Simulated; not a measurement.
# GaSi2H2ClF2 at 2 levels of theory: results, times and hardware

GaSi2H2ClF2 (SMILES F[SiH2][Si](F)(Cl)[Ga]) has 8 atoms, and is taken here as neutral and with spin multiplicity 1. A run at the CCSD(T)/def2-SVP level (124 basis functions) took 11 s, on 2 threads of an Intel Xeon 6975P-C (Granite Rapids). Every run below took under a minute.

Neighbour distances include: Ga–Si 2.67 Å, Si–Cl 2.10 Å, Si–Si 2.35 Å, Si–F 1.65 to 1.69 Å. Single points, computed with an electronic-structure code. Each one ran with 2 threads of an Intel Xeon 6975P-C (Granite Rapids).
- MP2 (def2-TZVPP, 264 functions; 26 frozen orbitals): 8.1 s; energy −3162.05443 hartree, correlation energy −1.11453 hartree
- CCSD(T) (def2-SVP, 124 functions; 26 frozen orbitals): 11 s; energy −3160.99333 hartree, correlation energy −0.93172 hartree

No ratio is drawn from the two times, since the runs differ in settings.

The CCSD(T)/def2-SVP run was launched with `dft run input.yaml --threads 2 --pin off --max-ram 4350MiB --events-out events.jsonl --progress --plain --runs-dir runs`.

Each time is the wall time of a single run on a shared host, where other jobs can slow it. The program was a development build of December 2026, and later builds may differ in speed. Unless noted, its times include a search for a lower state from other starts. The results hold for the settings shown, and need not be converged.
